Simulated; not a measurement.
Timings for C2H2Zn: HF and MP2

C2H2Zn has 5 atoms, and is taken here as neutral and with spin multiplicity 1. A run at the MP2/def2-TZVP level needed 7.1 s, on 1 thread of an Arm Neoverse V2. Every run below took under ten seconds.

Neighbour distances: C–C 1.51 Å, C–H 1.06 Å. No bond of normal length joins C2H, Zn and H, which come within 1.44 Å. Single point with forces, computed with an electronic-structure code. Settings: def2-TZVP. MP2 took 7.1 s on 1 thread of an Arm Neoverse V2. Result: energy −1855.47241 hartree, correlation energy −1.01888 hartree.

Another geometry was used too. Neighbour distances: C–C 1.47 Å, C–H 1.06 Å. No bond of normal length joins C2H, Zn and H, which come within 1.43 Å. Single point with forces, run with an electronic-structure code. Settings: def2-TZVP. HF took 1.4 s on 1 thread of an Arm Neoverse V2. Result: energy −1854.48254 hartree, dipole 0.68 D.

The MP2 run was launched with:
    dft run input.yaml --threads 1 --pin off --max-ram 2560MiB --backend cpu --events-out ev --progress --plain --runs-dir out

Each time is the wall time of a single run on a shared host, where other jobs can slow it. The program was a development build of December 2026, and later builds may differ in speed. Unless noted, its times include a search for a lower state from other starts. Results belong to these settings; their convergence is not shown here.
